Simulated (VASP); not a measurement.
# What PBE and r²SCAN cost for K2Ag3In2

The system is a crystal of composition K2Ag3In2. A run at the r²SCAN level (7 atoms, 6×6×6 k mesh) took 62 min in VASP, with 1 MPI rank on an Intel Xeon Platinum 8259CL (Cascade Lake).

Cell: 7 atoms, space group P-6m2, edges of 6.862, 6.862 and 6.272 Å, angles of 90°, 90° and 120°, 36.54 Å³ per atom. Single points with forces, stress and fields on a grid, run with VASP 6.6.1. Settings: plane waves to 520 eV with PAW (Ag, In_d, K_sv); a 6×6×6 k mesh; no spin polarisation.
- PBE: 15 min with 1 MPI rank on an Intel Xeon Platinum 8488C (Sapphire Rapids); no gap, pressure 0.0 GPa, largest force 0.003 eV/Å
- r²SCAN: 62 min with 1 MPI rank on an Intel Xeon Platinum 8259CL (Cascade Lake); no gap, pressure −1.1 GPa, largest force 0.122 eV/Å

No ratio is drawn from the two times, since the runs differ in hardware and settings. The time of r²SCAN includes a first step with PBE, which took 13 min.

Each step of the r²SCAN run was launched with `mpirun -np 1 vasp_std > vasp.out`.

Times are wall-clock times, each measured once on a shared host, where other jobs can slow it. The results hold for the settings shown, and need not be converged.
